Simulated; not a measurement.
# What PBE and PBE0 cost for B8H5

B8H5 has 13 atoms, and is taken here with a charge of +1 and with spin multiplicity 3, which need not be its ground state. A run at the PBE0-D4/def2-TZVP level (278 basis functions) took 9.0 s, on 4 threads of an Arm Neoverse V2, building on an earlier run. Every run below took under a minute.

Neighbour distances: B–B 1.71 to 2.09 Å, B–H 1.20 to 1.22 Å. Single points, run with an electronic-structure code. Settings: unrestricted; no search from other starts. Each one ran with 4 threads of an Arm Neoverse V2.

| Method | Basis | Energy (hartree) | Wall time | Notes |
| --- | --- | --- | --- | --- |
| LDA | def2-TZVP (278 functions) | −199.19558 | 2.7 s | started from an earlier run |
| PBE-D4 | def2-TZVP (278 functions) | −201.13148 | 6.0 s | started from an earlier run |
| r²SCAN-D4 | def2-TZVP (278 functions) | −201.32038 | 12 s | started from an earlier run |
| HF | STO-3G (45 functions) | −197.41233 | 0.25 s |  |
| CAM-B3LYP-D4 | def2-TZVP (278 functions) | −201.25010 | 11 s | started from an earlier run |
| PBE0-D4 | def2-TZVP (278 functions) | −201.17087 | 9.0 s | started from an earlier run |

No ratio to PBE-D4/def2-TZVP is drawn for r²SCAN-D4/def2-TZVP, CAM-B3LYP-D4/def2-TZVP or PBE0-D4/def2-TZVP, because of a start from an earlier run.

The PBE0-D4/def2-TZVP run was launched with `dft run in.yaml --threads 4 --pin off --events-out ev --progress --plain --max-ram 4787MiB`.

Each time is the wall time of a single run on a shared host, where other jobs can slow it. The program was a development build of December 2026, and later builds may differ in speed. The results hold for the settings shown, and need not be converged.
